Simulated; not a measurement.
# The cost of calculations on Sc2B2

Sc2B2 has 4 atoms, and is taken here as neutral and with spin multiplicity 5, which need not be its ground state. A run at the RPA@PBE/def2-TZVP level (152 basis functions) needed 8.5 s, on 2 threads of an Arm Neoverse V2, building on an earlier run. Every run below took under five minutes.

Neighbour distances: Sc–Sc 2.97 Å, Sc–B 2.22 Å, B–B 1.66 Å. Single points, computed with an electronic-structure code. Settings: def2-TZVP (152 functions); unrestricted; no search from other starts; started from an earlier run. Each run used 2 threads of an Arm Neoverse V2.

| Method | Energy (hartree) | Correlation energy (hartree) | Wall time | Notes |
| --- | --- | --- | --- | --- |
| PBE-D4 | −1570.39886 | – | 7.0 s |  |
| r²SCAN-D4 | −1570.79927 | – | 38 s |  |
| HF | −1568.65796 | – | 18 s |  |
| PBE0-D4 | −1570.43599 | – | 33 s |  |
| ωB97M-V | −1570.74269 | – | 1.8 min |  |
| ωB97X-V | −1570.61092 | – | 1.7 min |  |
| PBE-QIDH | −1570.16237 | – | 38 s | 12 frozen orbitals |
| RPA@PBE | −1569.77869 | −1.27050 | 8.5 s | 12 frozen orbitals |

No ratio to PBE-D4 is drawn for the higher levels, because of a start from an earlier run. ⟨S²⟩ of the unrestricted determinant reaches 6.31, against 6.00 for a pure spin state.

The RPA@PBE run was launched with `dft run in.yaml --threads 2 --pin off --events-out ev --progress --plain --max-ram 4352MiB`.

Times are wall-clock times, each measured once on a host shared with other jobs, which makes it rough. The times of the program are those of a development build of December 2026. The results hold for the settings shown, and need not be converged.
